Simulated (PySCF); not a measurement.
# C3CeN3: results and run times by method

C3CeN3 has 7 atoms, and is taken here with a charge of −1 and with spin multiplicity 1. A run at the r²SCAN level (115 basis functions) took 8.3 s in PySCF, on 2 threads of an Arm Neoverse V2, building on an earlier run. Every run below took under ten seconds.

Neighbour distances: Ce–N 2.55 Å, C–N 1.18 Å. Single points with forces, computed with PySCF 2.14.0. Settings: Ce lcecp-0-SVP with ECP48, N def2-SVP, C def2-SVP (115 functions); density fitting; 2 f electrons in the core, outside the multiplicity; started from an earlier run. Each run used 2 threads of an Arm Neoverse V2.
- PBE: 6.0 s; energy −304.80839 hartree, HOMO–LUMO gap 3.61 eV
- r²SCAN: 8.3 s; energy −304.98059 hartree, HOMO–LUMO gap 4.56 eV

No cost ratio is given, because of a start from an earlier run.

The r²SCAN run was launched with `OMP_NUM_THREADS=2 python run.py`.

Each time is the wall time of a single run on a shared host, where other jobs can slow it. The results hold for the settings shown, and need not be converged.
